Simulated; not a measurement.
# How long does HSE06 take for Si15C16?

The system is a supercell of composition Si15C16 with a charge of −2 per cell. A run at the HSE06 level (31 atoms, 1×1×1 shifted k mesh) finished in 17 s, on one NVIDIA H100 GPU and 2 threads of an AMD EPYC 7R13 (Zen 3), building on an earlier run. Every run below took under a minute.

Cell: 31 atoms, edges of 7.586 Å, angles of 109.5°, 10.84 Å³ per atom. Single points with forces, computed with an electronic-structure code. Settings: a 1×1×1 shifted k mesh; spin-polarised; total moment held. Each run used one NVIDIA H100 GPU and 2 threads of an AMD EPYC 7R13 (Zen 3).
- PBE (plane waves to 550 eV with PAW (an earlier set)): 2.4 s; gap 0.06 eV, largest force 0.003 eV/Å, net moment 2.00 μB
- r²SCAN (plane waves to 500 eV with PAW (an earlier set)): 1.9 s; gap 0.27 eV, largest force 0.156 eV/Å, net moment 2.00 μB
- HSE06 (plane waves to 420 eV with PAW (an earlier set); started from an earlier run; also populations, field gradients and analysis of states): 17 s; largest force 0.224 eV/Å

No ratio to PBE is drawn for r²SCAN or HSE06, since the runs differ in settings. At one k point in this cell, the results of HSE06 may be off.

Each time is the wall time of a single run on a shared host, where other jobs can slow it. Other jobs may have used the GPU too. The program was a development build of December 2026, and later builds may differ in speed. With spin, its times can include a search for a lower state. Gaps lie between the cell's highest filled and lowest empty level on the k mesh. The 1×1×1 mesh is coarse, and a denser one would cost more. The results hold for the settings shown, and need not be converged.
